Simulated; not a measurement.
# C2F4O at 2 levels of theory: results, times and hardware

C2F4O (SMILES FC1(F)OC1(F)F) has 7 atoms, and is taken here as neutral and with spin multiplicity 3, which need not be its ground state. A run at the ωB97M-V/ANO-RCC-VTZP level (210 basis functions) took 2.2 min, on 4 threads of an Intel Xeon 6975P-C (Granite Rapids). Every run below took under five minutes.

Neighbour distances: C–F 1.32 Å, C–O 1.39 Å, C–C 1.45 Å. Single point, computed with an electronic-structure code. Settings: ANO-RCC-VTZP (210 functions); unrestricted; scalar-relativistic. ωB97M-V took 2.2 min on 4 threads of an Intel Xeon 6975P-C (Granite Rapids). Result: energy −550.97154 hartree.

Another geometry was used too. Neighbour distances: C–F 1.32 Å, C–O 1.37 Å, C–C 1.46 Å. Single point, run with an electronic-structure code. Settings: def2-SVP (98 functions); unrestricted; no search from other starts. r²SCAN-D4 took 5.1 s on 2 threads of an Arm Neoverse V2. Result: energy −549.76069 hartree.

The ωB97M-V/ANO-RCC-VTZP run was launched with `dft run in.yaml --threads 4 --pin off --events-out ev --progress --plain --max-ram 10444MiB`.

Each time is the wall time of a single run on a host shared with other jobs, which makes it rough. The program was a development build of December 2026, and later builds may differ in speed. Unless noted, its times include a search for a lower state from other starts. Results belong to these settings; their convergence is not shown here.
